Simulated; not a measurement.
MgCu3Te2O6Br2 at 2 levels of theory: results, times and hardware

The system is a crystal of composition MgCu3Te2O6Br2. A run at the r²SCAN level (14 atoms, 6×6×4 k mesh) finished in 6.0 min, on 1 thread of an Arm Neoverse V2.

Cell: 14 atoms, space group C2, edges of 6.041, 6.041 and 8.710 Å, angles of 107.4°, 107.4° and 66.9°, 19.50 Å³ per atom. Single points with forces, stress, populations, fields on a grid and field gradients, run with an electronic-structure code. Settings: a 6×6×4 k mesh; no spin polarisation. Hardware for each run: 1 thread of an Arm Neoverse V2.

Method  Basis        Gap (eV)  Pressure (GPa)  Largest force (eV/Å)  Wall time
PBE     PAW, 420 eV  none      0.3             0.079                 3.3 min
r²SCAN  PAW, 500 eV  none      −2.8            0.909                 6.0 min

No cost ratio is given, since the runs differ in settings.

The r²SCAN run was launched with:
    dft run input.yaml --threads 1 --pin off --max-ram 3072MiB --backend cpu --events-out ev --progress --plain --runs-dir out

Each time is the wall time of a single run on a host shared with other jobs, which makes it rough. The times of the program are those of a development build of December 2026. The results hold for the settings shown, and need not be converged.
